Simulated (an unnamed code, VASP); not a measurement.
RuRh at 2 levels of theory: results, times and hardware

The system is a crystal of composition RuRh. A relaxation of cell and atoms at the r²SCAN level (6 atoms, 12×12×8 k mesh) needed 79 s in the unnamed code, on 1 thread of an AMD EPYC 9R45 (Zen 5).

Starting cell: 6 atoms, space group P6/mmm, edges of 5.097, 5.097 and 4.374 Å, angles of 90°, 90° and 120°, 16.40 Å³ per atom. Relaxation of cell and atoms, computed with the unnamed code. Settings: plane waves to 500 eV with PAW; a 12×12×8 k mesh; no spin polarisation. r²SCAN took 79 s on 1 thread of an AMD EPYC 9R45 (Zen 5). Result: relaxed volume 16.39 Å³/atom, no gap.

Starting cell: 2 atoms, space group P6mm, edges of 2.738, 2.738 and 5.021 Å, angles of 90°, 90° and 120°, 16.30 Å³ per atom. Relaxation of cell and atoms, computed with VASP 6.6.1. Settings: plane waves to 500 eV with PAW (Rh_pv, Ru_pv); a 6×6×4 k mesh; no spin polarisation; PBE, with 1 MPI rank on an Intel Xeon (Emerald Rapids). Result: relaxed volume 15.20 Å³/atom, no gap.

The r²SCAN run was launched with:
    dft run input.yaml --threads 1 --pin off --max-ram 2560MiB --backend cpu --events-out ev --progress --plain --runs-dir out

Each time is the wall time of a single run on a shared host, where other jobs can slow it. The times of the unnamed code are those of a development build of December 2026. The results hold for the settings shown, and need not be converged.
